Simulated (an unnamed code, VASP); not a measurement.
# Timings for Ge12: r²SCAN

The system is an interface cell of composition Ge12. A relaxation of the atoms and part of the cell at the r²SCAN level (12 atoms, 9×9×2 k mesh) needed 70 s in the unnamed code, on one NVIDIA H100 GPU and 2 threads of an AMD EPYC 7R13 (Zen 3).

Starting cell: 12 atoms, edges of 4.012, 4.012 and 19.653 Å, angles of 90°, 90° and 120°. Relaxation of the atoms and part of the cell, run with the unnamed code. Settings: plane waves to 500 eV with PAW (an earlier set); a 9×9×2 k mesh; no spin polarisation. r²SCAN took 70 s on one NVIDIA H100 GPU and 2 threads of an AMD EPYC 7R13 (Zen 3). Result: gap 0.29 eV.

Another structure of this composition: 12 atoms, edges of 4.074, 4.074 and 19.975 Å, angles of 90°, 90° and 120°. Single point with forces and stress, computed with VASP 6.6.1. Settings: plane waves to 410 eV with PAW (Ge_d); a 9×9×2 k mesh; no spin polarisation; PBE. Result: gap 0.02 eV.

Times are wall-clock times, each measured once on a host shared with other jobs, which makes it rough. Other jobs may have used the GPU too. The times of the unnamed code are those of a development build of December 2026. Gaps lie between the cell's highest filled and lowest empty level on the k mesh. Results belong to these settings; their convergence is not shown here.
